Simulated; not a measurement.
# How long does PBE0 take for ZrH4O4?

ZrH4O4 has 9 atoms, and is taken here as neutral and with spin multiplicity 3, which need not be its ground state. A run at the PBE0-D4/def2-TZVP level (188 basis functions) finished in 24 s, on 4 threads of an Arm Neoverse V2. Every run below took under five minutes.

Neighbour distances: Zr–O 1.94 Å, O–H 0.96 Å. Single points, run with an electronic-structure code. Settings: def2-TZVP (188 functions); unrestricted; no search from other starts; core potential. Each run used 4 threads of an Arm Neoverse V2.

| Method | Energy (hartree) | Wall time | Notes |
| --- | --- | --- | --- |
| PBE-D4 | −350.23373 | 11 s | started from an earlier run |
| r²SCAN-D4 | −350.39159 | 97 s | started from an earlier run |
| PBE0-D4 | −350.16500 | 24 s |  |

No ratio to PBE-D4 is drawn for r²SCAN-D4 or PBE0-D4, because of different settings or a start from an earlier run.

The PBE0-D4 run was launched with `dft run in.yaml --threads 4 --pin off --events-out ev --progress --plain --max-ram 3916MiB`.

Times are wall-clock times, each measured once on a host shared with other jobs, which makes it rough. The program was a development build of December 2026, and later builds may differ in speed. Results belong to these settings; their convergence is not shown here.
